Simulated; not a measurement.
Timings for C4H6O2Sn: LDA, CCSD(T) and more

C4H6O2Sn (SMILES [CH3][Sn-]1[O]C=CC=[O+]1) has 13 atoms, and is taken here as neutral and with spin multiplicity 1. A run at the CCSD(T)/def2-SVP level (140 basis functions) finished in 39 s, on 4 threads of an Arm Neoverse V2.

Neighbour distances include: Sn–O 2.19 Å, Sn–C 2.19 Å, C–O 1.26 Å, C–C 1.39 Å. Single points, run with an electronic-structure code. Settings: core potential. Each one ran with 4 threads of an Arm Neoverse V2.

Method     Basis                       Energy (hartree)  Correlation energy (hartree)  HOMO–LUMO gap (eV)  Dipole (D)  Wall time  Notes
LDA        def2-TZVPP (320 functions)  −518.09593        –                             2.18                –           2.5 s
BLYP-D4    def2-TZVPP (320 functions)  −520.83568        –                             2.28                –           4.3 s
B97M-V     def2-TZVPP (320 functions)  −520.90273        –                             2.65                –           17 s
r²SCAN-D4  def2-TZVPP (320 functions)  −520.86128        –                             2.60                1.78        9.0 s      also forces
BHLYP-D4   def2-TZVPP (320 functions)  −520.71102        –                             6.09                –           6.5 s
HSE06-D4   def2-TZVPP (320 functions)  −520.58668        –                             3.39                –           7.0 s
PBE0-D4    def2-TZVPP (320 functions)  −520.60449        –                             4.16                –           6.0 s
B2PLYP     def2-TZVPP (320 functions)  −520.49691        –                             –                   –           14 s       10 frozen orbitals
MP2        def2-TZVPP (320 functions)  −519.61249        −1.42181                      –                   –           9.5 s      10 frozen orbitals
RPA@PBE    def2-TZVPP (320 functions)  −520.28594        −2.18992                      –                   –           15 s       10 frozen orbitals
CCSD(T)    def2-SVP (140 functions)    −518.90043        −1.07315                      –                   –           39 s       10 frozen orbitals

At the same numerical settings on the same kind of machine, B2PLYP/def2-TZVPP took about 5.3 times as long as LDA/def2-TZVPP, MP2/def2-TZVPP about 3.7 times and RPA@PBE/def2-TZVPP about 5.7 times. No ratio to LDA/def2-TZVPP is drawn for r²SCAN-D4/def2-TZVPP or CCSD(T)/def2-SVP, since the runs differ in settings.

The CCSD(T)/def2-SVP run was launched with:
    dft run in.yaml --threads 4 --pin off --events-out ev --progress --plain --max-ram 11315MiB

Times are wall-clock times, each measured once on a shared host, where other jobs can slow it. The times of the program are those of a development build of December 2026. Unless noted, its times include a search for a lower state from other starts. Results belong to these settings; their convergence is not shown here.
